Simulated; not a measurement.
# The cost of calculations on C6H13O

C6H13O (SMILES CCCCCC[O]) has 20 atoms, and is taken here as neutral and with spin multiplicity 2. A run at the B2PLYP/def2-TZVPPD level took 2.5 min, on 8 threads of an Intel Xeon at 2.5 GHz (Skylake/Cascade Lake).

Neighbour distances: C–O 1.35 Å, C–C 1.52 Å, C–H 1.09 to 1.11 Å. Single points, computed with an electronic-structure code. Settings: def2-TZVPPD; unrestricted. Hardware for each run: 8 threads of an Intel Xeon at 2.5 GHz (Skylake/Cascade Lake).

| Method | Energy (hartree) | Wall time | Notes |
| --- | --- | --- | --- |
| LDA | −308.94682 | 28 s |  |
| PBE-D4 | −311.33719 | 67 s |  |
| r²SCAN-D4 | −311.56028 | 1.8 min |  |
| B3LYP-D4 | −311.77777 | 94 s |  |
| PBE0-D4 | −311.38151 | 73 s |  |
| ωB97M-V | −311.57970 | 3.0 min |  |
| B2PLYP | −311.46115 | 2.5 min | 7 frozen orbitals |

No ratio to PBE-D4 is drawn for the higher levels, because of searches for a lower state.

The B2PLYP run was launched with `dft run input.yaml --threads 8 --pin off --max-ram 22528MiB --backend cpu --events-out ev --progress --plain --runs-dir out`.

Each time is the wall time of a single run on a host shared with other jobs, which makes it rough. The program was a development build of December 2026, and later builds may differ in speed. Unless noted, its times include a search for a lower state from other starts. The results hold for the settings shown, and need not be converged.
